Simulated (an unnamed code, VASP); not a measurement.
# GaSi48C47 at 2 levels of theory: results, times and hardware

The system is a supercell of composition GaSi48C47 with a charge of −1 per cell. A run at the HSE06 level (96 atoms, 1×1×1 shifted k mesh) needed 12 min in VASP, with 4 MPI ranks on an Intel Xeon Platinum 8375C (Ice Lake).

Cell: 96 atoms, edges of 9.234, 10.663 and 10.076 Å, angles of 90°, 10.33 Å³ per atom. Single point with forces and stress, run with VASP 6.6.1. Settings: plane waves to 520 eV with PAW (C, Ga_d, Si); a 1×1×1 shifted k mesh; no spin polarisation; symmetry off. HSE06 (PRECFOCK = Fast) took 12 min with 4 MPI ranks on an Intel Xeon Platinum 8375C (Ice Lake). Result: largest force 0.137 eV/Å.

The time of HSE06 includes a first step with PBE, which took 1.7 min.

The cell is the same as above. Single point with forces, populations and analysis of states, run with the unnamed code. Settings: plane waves to 500 eV with PAW; a 1×1×1 shifted k mesh; no spin polarisation; symmetry off; r²SCAN on one NVIDIA H100 GPU and 2 threads of an AMD EPYC 7R13 (Zen 3). Result: gap 1.84 eV, largest force 0.327 eV/Å.

Each step of the HSE06 run was launched with `mpirun -np 4 vasp_std > vasp.out`.

Each time is the wall time of a single run on a shared host, where other jobs can slow it. The unnamed code was a development build of December 2026. Gaps lie between the cell's highest filled and lowest empty level on the k mesh. The results hold for the settings shown, and need not be converged.
